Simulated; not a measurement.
Rb4: results and run times by method

Rb4 has 4 atoms, and is taken here as neutral and with spin multiplicity 3, which need not be its ground state. A run at the RPA@PBE/def2-TZVP level (132 basis functions) needed 6.5 s, on 4 threads of an Arm Neoverse V1, building on an earlier run. Every run below took under a minute.

Neighbour distances: Rb–Rb 4.70 Å. Single points, computed with an electronic-structure code. Settings: unrestricted; no search from other starts. Each run used 4 threads of an Arm Neoverse V1.

Method   Basis                      Energy (hartree)  Correlation energy (hartree)  Wall time  Notes
PBE      def2-TZVP (132 functions)  −96.37277         –                             4.7 s      core potential; started from an earlier run
revPBE   def2-TZVP (132 functions)  −96.47839         –                             4.8 s      core potential; started from an earlier run
r²SCAN   def2-TZVP (132 functions)  −96.42155         –                             8.5 s      core potential; started from an earlier run
HF       STO-3G (88 functions)      −11630.42805      –                             1.7 s
PBE0     def2-TZVP (132 functions)  −96.36661         –                             5.5 s      core potential; started from an earlier run
ωB97M-V  def2-TZVP (132 functions)  −96.12105         –                             57 s       core potential; started from an earlier run
ωB97X-V  def2-TZVP (132 functions)  −96.31812         –                             53 s       core potential; started from an earlier run
RPA@PBE  def2-TZVP (132 functions)  −95.71672         −0.52399                      6.5 s      no frozen orbitals; core potential; started from an earlier run

No ratio to PBE/def2-TZVP is drawn for the higher levels, because of a start from an earlier run. ⟨S²⟩ of the unrestricted determinant reaches 2.93, against 2.00 for a pure spin state.

The RPA@PBE/def2-TZVP run was launched with:
    dft run in.yaml --threads 4 --pin off --events-out ev --progress --plain --max-ram 3916MiB

Each time is the wall time of a single run on a host shared with other jobs, which makes it rough. The program was a development build of December 2026, and later builds may differ in speed. Results belong to these settings; their convergence is not shown here.
